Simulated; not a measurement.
# The cost of calculations on Ba7Hf8ZrO24

The system is a supercell of composition Ba7Hf8ZrO24. A run at the HSE06 level (40 atoms, 1×1×1 shifted k mesh) needed 21 s, on one NVIDIA GB200 GPU and 8 threads of an Arm Neoverse V2. Every run below took under five minutes.

Cell: 40 atoms, edges of 8.315 Å, angles of 90°, 14.37 Å³ per atom. Single point with forces, populations and analysis of states, computed with an electronic-structure code. Settings: plane waves to 420 eV with PAW; a 1×1×1 shifted k mesh; spin-polarised; symmetry off. HSE06 took 21 s on one NVIDIA GB200 GPU and 8 threads of an Arm Neoverse V2. Result: gap 1.59 eV, largest force 0.372 eV/Å, net moment 2.00 μB.

Starting cell: 40 atoms, edges of 8.315 Å, angles of 90°, 14.37 Å³ per atom. Its atoms' positions may differ from those above. Relaxation of the atoms, run with an electronic-structure code. Further output: populations. Settings: plane waves to 420 eV with PAW; a 1×1×1 shifted k mesh; no spin polarisation; symmetry off. PBEsol took 2.4 min on 7 threads of an Arm Neoverse V2. Result: gap 0.36 eV.

The HSE06 run was launched with `dft run in.yaml --threads 8 --pin off --max-ram 118750MiB --runs-dir r --events-out ev --progress --plain --backend cuda --devices 0, --max-vram 170GiB`.

Each time is the wall time of a single run on a shared host, where other jobs can slow it. Other jobs may have used the GPU too. The program was a development build of December 2026, and later builds may differ in speed. With spin, its times can include a search for a lower state. Gaps lie between the cell's highest filled and lowest empty level on the k mesh. The 1×1×1 mesh is coarse, and a denser one would cost more. The results hold for the settings shown, and need not be converged.
